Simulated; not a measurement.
# The cost of calculations on C2H4FMg

C2H4FMg (SMILES C=[CH][MgH-][F]) has 8 atoms, and is taken here with a charge of −1 and with spin multiplicity 1. A run at the CCSD(T)/def2-SVPD level (116 basis functions) took 15 s, on 2 threads of an Arm Neoverse V1. Every run below took under a minute.

Neighbour distances include: Mg–F 1.85 Å, Mg–C 2.17 Å, C–C 1.35 Å, Mg–H 1.78 Å. Single points, computed with an electronic-structure code. Each run used 2 threads of an Arm Neoverse V1.
- PBE0 (def2-TZVPD, 185 functions; also forces): 3.9 s; energy −378.37367 hartree, HOMO–LUMO gap 5.48 eV
- MP2 (def2-TZVPPD, 217 functions; 4 frozen orbitals): 3.9 s; energy −378.04708 hartree, correlation energy −0.81678 hartree
- CCSD(T) (def2-SVPD, 116 functions; 4 frozen orbitals): 15 s; energy −377.55817 hartree, correlation energy −0.60118 hartree

No ratio to PBE0/def2-TZVPD is drawn for MP2/def2-TZVPPD or CCSD(T)/def2-SVPD, since the runs differ in settings.

Another geometry was used too. Neighbour distances include: Mg–F 1.78 Å, Mg–C 2.14 Å, C–C 1.32 Å, Mg–H 1.68 Å. Single point, computed with an electronic-structure code. Settings: def2-SVPD (116 functions); no search from other starts. r²SCAN-D4 took 1.6 s on 2 threads of an Arm Neoverse V1. Result: energy −378.28263 hartree.

The CCSD(T)/def2-SVPD run was launched with `dft run input.yaml --threads 2 --pin off --max-ram 4350MiB --events-out events.jsonl --progress --plain --runs-dir runs`.

Times are wall-clock times, each measured once on a host shared with other jobs, which makes it rough. The times of the program are those of a development build of December 2026. Unless noted, its times include a search for a lower state from other starts. Results belong to these settings; their convergence is not shown here.
